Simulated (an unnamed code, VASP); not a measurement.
# ZrO at 2 levels of theory: results, times and hardware

The system is a crystal of composition ZrO. A relaxation of cell and atoms at the r²SCAN level (6 atoms, 6×6×6 k mesh) needed 76 s in the unnamed code, on 1 thread of an Intel Xeon at 2.7 GHz.

Starting cell: 6 atoms, space group P-62m, edges of 5.245, 5.245 and 3.030 Å, angles of 90°, 90° and 120°, 12.03 Å³ per atom. Relaxation of cell and atoms, computed with the unnamed code. Settings: plane waves to 500 eV with PAW; a 6×6×6 k mesh; no spin polarisation. r²SCAN took 76 s on 1 thread of an Intel Xeon at 2.7 GHz. Result: relaxed volume 12.87 Å³/atom, no gap.

Starting cell: 6 atoms, space group P-62m, edges of 5.310, 5.310 and 3.200 Å, angles of 90°, 90° and 120°, 13.02 Å³ per atom. Relaxation of cell and atoms, computed with VASP 6.6.1. Settings: plane waves to 600 eV with PAW (O, Zr_sv); a 12×12×12 k mesh; no spin polarisation; PBE. Result: relaxed volume 13.03 Å³/atom, no gap.

The r²SCAN run was launched with `dft run input.yaml --threads 1 --pin off --max-ram 2560MiB --backend cpu --events-out ev --progress --plain --runs-dir out`.

Each time is the wall time of a single run on a host shared with other jobs, which makes it rough. The times of the unnamed code are those of a development build of December 2026. The results hold for the settings shown, and need not be converged.
